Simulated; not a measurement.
# How long does CCSD(T) take for CH4BO2?

CH4BO2 (SMILES CO[B]O) has 8 atoms, and is taken here as neutral and with spin multiplicity 2. A run at the CCSD(T)/def2-QZVPP level (348 basis functions) needed 44 s, on one NVIDIA H100 GPU and 2 threads of an AMD EPYC 7R13 (Zen 3). Every run below took under a minute.

Neighbour distances: C–O 1.42 Å, B–O 1.34 to 1.35 Å, O–H 0.97 Å, C–H 1.09 Å. Single points, computed with an electronic-structure code. Settings: unrestricted.

| Method | Basis | Energy (hartree) | Correlation energy (hartree) | Dipole (D) | Wall time | Hardware | Notes |
| --- | --- | --- | --- | --- | --- | --- | --- |
| PBE-D4 | def2-TZVPP (180 functions) | −215.66447 | – | 2.01 | 5.0 s | 2 threads, AMD EPYC 7R13 (Zen 3) | also forces |
| r²SCAN-D4 | def2-TZVPP (180 functions) | −215.80450 | – | 2.00 | 6.5 s | 2 threads, AMD EPYC 7R13 (Zen 3) | also forces |
| B3LYP-D4 | def2-TZVPP (180 functions) | −215.93203 | – | 2.02 | 4.3 s | 2 threads, AMD EPYC 7R13 (Zen 3) | also forces |
| PBE0-D4 | def2-TZVPP (180 functions) | −215.67460 | – | – | 3.4 s | 2 threads, AMD EPYC 7R13 (Zen 3) |  |
| ωB97M-V | def2-TZVPP (180 functions) | −215.83406 | – | 2.04 | 11 s | 2 threads, AMD EPYC 7R13 (Zen 3) | also forces |
| B2PLYP | def2-TZVPP (180 functions) | −215.75796 | – | – | 5.5 s | 2 threads, AMD EPYC 7R13 (Zen 3) | 4 frozen orbitals |
| CCSD(T) | def2-QZVPP (348 functions) | −215.56482 | −0.82035 | – | 44 s | 1 × NVIDIA H100 + 2 threads, AMD EPYC 7R13 (Zen 3) | 4 frozen orbitals |

No ratio to PBE-D4/def2-TZVPP is drawn for the higher levels, because of different hardware or settings or searches for a lower state. A busy host probably lengthened the run of PBE-D4/def2-TZVPP.

The CCSD(T)/def2-QZVPP run was launched with `dft run in.yaml --threads 2 --pin off --events-out ev --progress --plain --max-ram 32768MiB --backend cuda --devices 0, --max-vram 18GiB`.

Times are wall-clock times, each measured once on a host shared with other jobs, which makes it rough. Other jobs may have used the GPU too. The times of the program are those of a development build of December 2026. Unless noted, its times include a search for a lower state from other starts. Results belong to these settings; their convergence is not shown here.
